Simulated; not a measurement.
# The cost of calculations on NiCu5

The system is a crystal of composition NiCu5. A run at the r²SCAN level (6 atoms, 14×14×4 k mesh) needed 90 s, on 4 threads of an Intel Xeon Platinum 8259CL (Cascade Lake). Every run below took under five minutes.

Cell: 6 atoms, space group P4/mmm, edges of 2.558, 2.558 and 10.764 Å, angles of 90°, 11.73 Å³ per atom. Single points with forces and stress, run with an electronic-structure code. Settings: no spin polarisation.
- LDA (plane waves to 420 eV with PAW; 14×14×4 mesh; also bands on a path, DOS, Bader charges, populations and fields on a grid): 3.7 min on 1 thread of an Intel Xeon at 2.5 GHz (Skylake/Cascade Lake); no gap, pressure −14.5 GPa, largest force 0.060 eV/Å
- PBE (plane waves to 420 eV with PAW; 6×6×2 mesh): 1.9 s on 4 threads of an Intel Xeon Platinum 8259CL (Cascade Lake); no gap, pressure −0.1 GPa, largest force 0.044 eV/Å
- r²SCAN (plane waves to 500 eV with PAW; 14×14×4 mesh; also bands on a path, DOS, Bader charges, populations and fields on a grid): 90 s on 4 threads of an Intel Xeon Platinum 8259CL (Cascade Lake); no gap, pressure −6.8 GPa, largest force 0.033 eV/Å

No ratio to PBE is drawn for r²SCAN, since the runs differ in settings.

The r²SCAN run was launched with `dft run input.yaml --threads 4 --pin off --max-ram 8192MiB --backend cpu --events-out ev --progress --plain --runs-dir out`.

Each time is the wall time of a single run on a shared host, where other jobs can slow it. The program was a development build of December 2026, and later builds may differ in speed. Results belong to these settings; their convergence is not shown here.
